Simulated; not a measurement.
# Timings for C3H11AlGe: r²SCAN, CCSD(T) and more

C3H11AlGe (SMILES [CH3][AlH][CH](C)[GeH3]) has 16 atoms, and is taken here as neutral and with spin multiplicity 1. A run at the CCSD(T)/def2-SVP level (147 basis functions) finished in 83 s, on 2 threads of an AMD EPYC (Zen 3). Every run below took under five minutes.

Neighbour distances include: Ge–C 1.98 Å, Al–C 1.97 to 1.98 Å, C–C 1.54 Å, Ge–H 1.55 to 1.56 Å. Single points, computed with an electronic-structure code. Hardware for each run: 2 threads of an AMD EPYC (Zen 3).

| Method | Basis | Energy (hartree) | Correlation energy (hartree) | Wall time | Notes |
| --- | --- | --- | --- | --- | --- |
| MP2 | def2-TZVPP (337 functions) | −2438.21475 | −0.88456 | 37 s | 17 frozen orbitals |
| CCSD(T) | def2-SVP (147 functions) | −2437.68437 | −0.83044 | 83 s | 17 frozen orbitals |

No cost ratio is given, since the runs differ in settings.

Another geometry was used too. Neighbour distances include: Ge–C 1.99 Å, Al–C 1.98 to 2.00 Å, C–C 1.54 Å, Ge–H 1.50 to 1.51 Å. Single point, run with an electronic-structure code. Settings: def2-SVP (147 functions); no search from other starts. r²SCAN-D4 took 6.9 s on 2 threads of an AMD EPYC (Zen 3). Result: energy −2439.81818 hartree, HOMO–LUMO gap 4.65 eV.

The CCSD(T)/def2-SVP run was launched with `dft run input.yaml --threads 2 --pin off --max-ram 5220MiB --events-out events.jsonl --progress --plain --runs-dir runs`.

Times are wall-clock times, each measured once on a shared host, where other jobs can slow it. The program was a development build of December 2026, and later builds may differ in speed. Unless noted, its times include a search for a lower state from other starts. The results hold for the settings shown, and need not be converged.
